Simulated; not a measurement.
# What PBE and r²SCAN cost for LiAl3O

The system is a crystal of composition LiAl3O. A run at the r²SCAN level (10 atoms, 12×12×2 k mesh) took 16 s, on 1 thread of an AMD EPYC 7R43 (Zen 3). Every run below took under a minute.

Cell: 10 atoms, space group P-3m1, edges of 2.850, 2.850 and 18.913 Å, angles of 90°, 90° and 120°, 13.31 Å³ per atom. Single points with forces and stress, computed with an electronic-structure code. Settings: a 12×12×2 k mesh; no spin polarisation. Each one ran with 1 thread of an AMD EPYC 7R43 (Zen 3).
- PBE (plane waves to 420 eV with PAW): 8.7 s; no gap, pressure 0.0 GPa, largest force 0.014 eV/Å
- r²SCAN (plane waves to 500 eV with PAW): 16 s; no gap, pressure −3.1 GPa, largest force 0.332 eV/Å

No cost ratio is given, since the runs differ in settings.

The r²SCAN run was launched with `dft run input.yaml --threads 1 --pin off --max-ram 2560MiB --backend cpu --events-out ev --progress --plain --runs-dir out`.

Times are wall-clock times, each measured once on a host shared with other jobs, which makes it rough. The times of the program are those of a development build of December 2026. Results belong to these settings; their convergence is not shown here.
